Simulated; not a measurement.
# What HF and r²SCAN cost for AlN2H3S

AlN2H3S (SMILES N1=[NH+][AlH2-][S]1) has 7 atoms, and is taken here as neutral and with spin multiplicity 1. A run at the r²SCAN-D4/def2-SVP level (79 basis functions) needed 1.1 s, on 2 threads of an Arm Neoverse V2. Every run below took under ten seconds.

Neighbour distances include: Al–S 2.39 Å, N–S 1.59 Å, Al–N 1.90 Å, N–N 1.30 Å. Single points, run with an electronic-structure code. Hardware for each run: 2 threads of an Arm Neoverse V2.
- r²SCAN-D4 (def2-SVP, 79 functions; no search from other starts): 1.1 s; energy −751.50672 hartree
- HF (STO-3G, 31 functions): 0.08 s; energy −741.40434 hartree

No ratio is drawn from the two times, since the runs differ in settings.

The r²SCAN-D4/def2-SVP run was launched with `dft run input.yaml --threads 2 --pin off --max-ram 4350MiB --events-out events.jsonl --progress --plain --runs-dir runs`.

Each time is the wall time of a single run on a host shared with other jobs, which makes it rough. The times of the program are those of a development build of December 2026. Unless noted, its times include a search for a lower state from other starts. The results hold for the settings shown, and need not be converged.
